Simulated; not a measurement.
# What HF and r²SCAN cost for CH6AlCuN

CH6AlCuN has 10 atoms, and is taken here with a charge of +1 and with spin multiplicity 1. A run at the r²SCAN-D4/def2-SVP level (107 basis functions) took 2.2 s, on 2 threads of an Intel Xeon Platinum 8259CL (Cascade Lake). Every run below took under ten seconds.

Neighbour distances include: Cu–Al 2.69 Å, Al–N 1.75 Å, Al–C 1.98 Å, Cu–H 1.50 Å. Single points, computed with an electronic-structure code. Hardware for each run: 2 threads of an Intel Xeon Platinum 8259CL (Cascade Lake).
- r²SCAN-D4 (def2-SVP, 107 functions; no search from other starts): 2.2 s; energy −1978.71750 hartree, HOMO–LUMO gap 3.22 eV
- HF (STO-3G, 43 functions): 3.3 s; energy −1953.77841 hartree

No ratio is drawn from the two times, since the runs differ in settings.

The r²SCAN-D4/def2-SVP run was launched with `dft run input.yaml --threads 2 --pin off --max-ram 4350MiB --events-out events.jsonl --progress --plain --runs-dir runs`.

Times are wall-clock times, each measured once on a host shared with other jobs, which makes it rough. The times of the program are those of a development build of December 2026. Unless noted, its times include a search for a lower state from other starts. Results belong to these settings; their convergence is not shown here.
